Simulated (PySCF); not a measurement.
# C6H7F3 at 2 levels of theory: results, times and hardware

C6H7F3 (SMILES C=C(CC)C(F)=C(F)F) has 16 atoms, and is taken here as neutral and with spin multiplicity 1. An NMR calculation at the PBE0/pcSseg-1 level (188 basis functions) took 21 s in PySCF, on 1 thread of an Intel Xeon 6975P-C (Granite Rapids). Every run below took under a minute.

Neighbour distances: C–F 1.33 to 1.35 Å, C–C 1.33 to 1.53 Å, C–H 1.08 to 1.09 Å. NMR calculations, computed with PySCF 2.14.0 (with in-house routines). Settings: density fitting. Each run used 1 thread of an Intel Xeon 6975P-C (Granite Rapids).

| Method | Basis | Mean C shielding (ppm) | Mean H shielding (ppm) | HOMO–LUMO gap (eV) | Wall time | Notes |
| --- | --- | --- | --- | --- | --- | --- |
| LDA | cc-pVDZ (161 functions) | 96.1 | 28.61 | 3.84 | 19 s |  |
| PBE0 | pcSseg-1 (188 functions) | 83.0 | 28.94 | 5.90 | 21 s | also field gradients |

No cost ratio is given, since the runs differ in settings.

Each time is the wall time of a single run on a host shared with other jobs, which makes it rough. The results hold for the settings shown, and need not be converged.
